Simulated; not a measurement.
# HfTi2 at 2 levels of theory: results, times and hardware

The system is a crystal of composition HfTi2. A relaxation of cell and atoms at the r²SCAN level (3 atoms, 8×8×8 k mesh) needed 76 s, on 2 threads of an Arm Neoverse V2, building on an earlier run. Every run below took under five minutes.

Starting cell: 3 atoms, space group I4/mmm, edges of 2.802, 2.802 and 6.856 Å, angles of 78.2°, 78.2° and 90°, 17.18 Å³ per atom. Relaxation of cell and atoms, run with an electronic-structure code. Further output: DOS, Bader charges, populations and fields on a grid. Settings: plane waves to 500 eV with PAW; an 8×8×8 k mesh; no spin polarisation; started from an earlier run. r²SCAN took 76 s on 2 threads of an Arm Neoverse V2. Result: relaxed volume 19.04 Å³/atom, no gap.

Starting cell: 3 atoms, space group I4/mmm, edges of 4.770 Å, angles of 138.6°, 138.6° and 59.9°, 15.63 Å³ per atom. Relaxation of cell and atoms, computed with an electronic-structure code. Settings: plane waves to 420 eV with PAW; an 8×8×8 k mesh; no spin polarisation. PBE took 24 s on 1 thread of an AMD EPYC 9R45 (Zen 5). Result: relaxed volume 19.13 Å³/atom, no gap.

The r²SCAN run was launched with `dft run input.yaml --threads 2 --pin off --max-ram 2560MiB --backend cpu --events-out ev --progress --plain --runs-dir out`.

Each time is the wall time of a single run on a shared host, where other jobs can slow it. The program was a development build of December 2026, and later builds may differ in speed. The results hold for the settings shown, and need not be converged.
